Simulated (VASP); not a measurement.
CsK2TlF6: results and run times by method

The system is a crystal of composition CsK2TlF6. A run at the r²SCAN level (10 atoms, 3×3×3 k mesh) took 8.7 min in VASP, with 1 MPI rank on an Intel Xeon Platinum 8259CL (Cascade Lake).

Cell: 10 atoms, space group Fm-3m, edges of 6.774 Å, angles of 60°, 21.98 Å³ per atom. Single point with forces and stress, run with VASP 6.6.1. Settings: plane waves to 520 eV with PAW (Cs_sv, F, K_sv, Tl_d); a 3×3×3 k mesh; no spin polarisation. PBEsol-D3(BJ) took 59 s with 1 MPI rank on an Intel Xeon Platinum 8559C (Emerald Rapids). Result: gap 3.55 eV, pressure 1.0 GPa, largest force 0.027 eV/Å.

Another cell: 10 atoms, space group Fm-3m, edges of 7.016 Å, angles of 60°, 24.42 Å³ per atom. Single point with forces and stress, run with VASP 6.6.1. Settings: plane waves to 520 eV with PAW (Cs_sv, F, K_sv, Tl_d); a 3×3×3 k mesh; no spin polarisation. r²SCAN took 8.7 min with 1 MPI rank on an Intel Xeon Platinum 8259CL (Cascade Lake). Result: gap 4.08 eV, pressure −1.6 GPa, largest force 0.296 eV/Å.

The time of r²SCAN includes a first step with PBE, which took 1.9 min.

Each step of the r²SCAN run was launched with:
    mpirun -np 1 vasp_std > vasp.out

Times are wall-clock times, each measured once on a host shared with other jobs, which makes it rough. Gaps are read on the k mesh, which can miss the band edges. Results belong to these settings; their convergence is not shown here.
